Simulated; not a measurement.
# How long does CCSD(T) take for CH8BN?

CH8BN has 11 atoms, and is taken here as neutral and with spin multiplicity 1. A run at the CCSD(T)/def2-TZVPP level (205 basis functions) finished in 48 s, on 2 threads of an Intel Xeon Platinum 8259CL (Cascade Lake). Every run below took under a minute.

Neighbour distances include: C–N 1.44 Å, B–N 1.38 Å, N–H 1.01 Å, C–H 1.09 Å. No bond of normal length joins CH6BN and H2, which come within 2.67 Å. Single points, run with an electronic-structure code. Each run used 2 threads of an Intel Xeon Platinum 8259CL (Cascade Lake).

| Method | Basis | Energy (hartree) | Correlation energy (hartree) | HOMO–LUMO gap (eV) | Wall time | Notes |
| --- | --- | --- | --- | --- | --- | --- |
| LDA | def2-TZVPP (205 functions) | −121.38141 | – | – | 1.3 s |  |
| PBE-D4 | def2-TZVPP (205 functions) | −122.38404 | – | – | 1.9 s |  |
| B97M-V | def2-TZVPP (205 functions) | −122.56058 | – | – | 7.0 s |  |
| r²SCAN-D4 | def2-TZVPP (205 functions) | −122.48169 | – | – | 3.0 s |  |
| HF | STO-3G (23 functions) | −120.15728 | – | – | 0.20 s |  |
| B3LYP-D4 | def2-TZVPP (205 functions) | −122.59054 | – | – | 2.6 s |  |
| PBE0-D4 | def2-TZVPP (205 functions) | −122.40636 | – | 8.13 | 2.7 s |  |
| ωB97M-V | def2-TZVPP (205 functions) | −122.48126 | – | – | 7.0 s |  |
| B2PLYP | def2-TZVPP (205 functions) | −122.44677 | – | – | 4.6 s | 3 frozen orbitals |
| MP2 | def2-QZVPP (411 functions) | −122.27288 | −0.56597 | – | 19 s | 3 frozen orbitals |
| RPA@PBE | def2-TZVPP (205 functions) | −122.60246 | −0.93257 | – | 4.5 s | 3 frozen orbitals |
| CCSD(T) | def2-TZVPP (205 functions) | −122.29361 | −0.59337 | – | 48 s | 3 frozen orbitals |

With matching settings and hardware, B2PLYP/def2-TZVPP took about 2.4 times as long as PBE-D4/def2-TZVPP, RPA@PBE/def2-TZVPP about 2.4 times and CCSD(T)/def2-TZVPP about 25 times. No ratio to PBE-D4/def2-TZVPP is drawn for MP2/def2-QZVPP, since the runs differ in settings.

The CCSD(T)/def2-TZVPP run was launched with `dft run in.yaml --threads 2 --pin off --events-out ev --progress --plain --max-ram 4352MiB`.

Times are wall-clock times, each measured once on a host shared with other jobs, which makes it rough. The times of the program are those of a development build of December 2026. Unless noted, its times include a search for a lower state from other starts. The results hold for the settings shown, and need not be converged.
